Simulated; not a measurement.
# Hf4O6: results and run times by method

Hf4O6 has 10 atoms, and is taken here with a charge of +1 and with spin multiplicity 2. A run at the PBE0-D4/def2-TZVP level (346 basis functions) needed 2.3 min, on 4 threads of an Arm Neoverse V2, building on an earlier run. Every run below took under five minutes.

Neighbour distances: Hf–Hf 2.96 to 3.15 Å, Hf–O 1.94 to 2.17 Å, O–O 1.52 Å. Single points, run with an electronic-structure code. Settings: def2-TZVP (346 functions); unrestricted; no search from other starts; core potential; started from an earlier run. Each one ran with 4 threads of an Arm Neoverse V2.

| Method | Energy (hartree) | Wall time | Notes |
| --- | --- | --- | --- |
| PBE-D4 | −643.53412 | 20 s | also forces |
| r²SCAN-D4 | −643.76653 | 1.7 min |  |
| PBE0-D4 | −643.33927 | 2.3 min |  |

No ratio to PBE-D4 is drawn for r²SCAN-D4 or PBE0-D4, since the runs differ in settings.

The PBE0-D4 run was launched with `dft run in.yaml --threads 4 --pin off --events-out ev --progress --plain --max-ram 6963MiB`.

Each time is the wall time of a single run on a shared host, where other jobs can slow it. The times of the program are those of a development build of December 2026. The results hold for the settings shown, and need not be converged.
